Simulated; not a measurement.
# How long does PBE0 take for In2Ga3?

In2Ga3 has 5 atoms, and is taken here with a charge of −1 and with spin multiplicity 3, which need not be its ground state. A run at the PBE0-D4/def2-TZVPD level (274 basis functions) took 55 s, on 4 threads of an Arm Neoverse V1.

Neighbour distances: In–Ga 2.68 to 3.27 Å, Ga–Ga 2.54 Å. Single points, computed with an electronic-structure code. Settings: def2-TZVPD (274 functions); unrestricted; no search from other starts; core potential. Each one ran with 4 threads of an Arm Neoverse V1.
- PBE-D4 (started from an earlier run): 17 s; energy −6154.13209 hartree
- r²SCAN-D4 (started from an earlier run): 42 s; energy −6155.08062 hartree
- PBE0-D4: 55 s; energy −6154.21742 hartree

No ratio to PBE-D4 is drawn for r²SCAN-D4 or PBE0-D4, because of different settings or a start from an earlier run. The highest filled level lies above zero in at least one run, where the extra charge is then held only by the finite basis.

The PBE0-D4 run was launched with `dft run in.yaml --threads 4 --pin off --events-out ev --progress --plain --max-ram 4787MiB`.

Each time is the wall time of a single run on a shared host, where other jobs can slow it. The program was a development build of December 2026, and later builds may differ in speed. Results belong to these settings; their convergence is not shown here.
